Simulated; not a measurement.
# What HF and r²SCAN cost for C6H6NP

C6H6NP (SMILES C1=CP1n1cccc1) has 14 atoms, and is taken here as neutral and with spin multiplicity 1. A run at the r²SCAN-D4/def2-SVP level (146 basis functions) finished in 1.9 s, on 4 threads of an Arm Neoverse V1. Every run below took under ten seconds.

Neighbour distances include: P–N 1.74 Å, C–P 1.83 Å, C–N 1.37 Å, C–C 1.31 to 1.41 Å. Single points, computed with an electronic-structure code. Hardware for each run: 4 threads of an Arm Neoverse V1.
- r²SCAN-D4 (def2-SVP, 146 functions; no search from other starts): 1.9 s; energy −627.76112 hartree
- HF (STO-3G, 50 functions): 0.20 s; energy −618.45566 hartree

No ratio is drawn from the two times, since the runs differ in settings.

The r²SCAN-D4/def2-SVP run was launched with `dft run input.yaml --threads 4 --pin off --max-ram 7830MiB --events-out events.jsonl --progress --plain --runs-dir runs`.

Each time is the wall time of a single run on a shared host, where other jobs can slow it. The times of the program are those of a development build of December 2026. Unless noted, its times include a search for a lower state from other starts. Results belong to these settings; their convergence is not shown here.
